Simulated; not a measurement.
# Timings for C2HLiN: HF and r²SCAN

C2HLiN (SMILES [C][N]1[Li][CH]1) has 5 atoms, and is taken here as neutral and with spin multiplicity 2. A run at the r²SCAN-D4/def2-SVP level (56 basis functions) finished in 2.5 s, on 1 thread of an Arm Neoverse V1.

Neighbour distances: C–N 1.19 to 1.32 Å, Li–N 2.09 Å, Li–C 1.90 Å, C–H 1.09 Å. Single points, computed with an electronic-structure code. Settings: unrestricted. Each one ran with 1 thread of an Arm Neoverse V1.

| Method | Basis | Energy (hartree) | Wall time | Notes |
| --- | --- | --- | --- | --- |
| r²SCAN-D4 | def2-SVP (56 functions) | −138.78764 | 2.5 s | no search from other starts |
| HF | STO-3G (21 functions) | −136.33296 | 0.16 s |  |

No cost ratio is given, since the runs differ in settings.

The r²SCAN-D4/def2-SVP run was launched with `dft run input.yaml --threads 1 --pin off --max-ram 2610MiB --events-out events.jsonl --progress --plain --runs-dir runs`.

Each time is the wall time of a single run on a shared host, where other jobs can slow it. The times of the program are those of a development build of December 2026. Unless noted, its times include a search for a lower state from other starts. The results hold for the settings shown, and need not be converged.
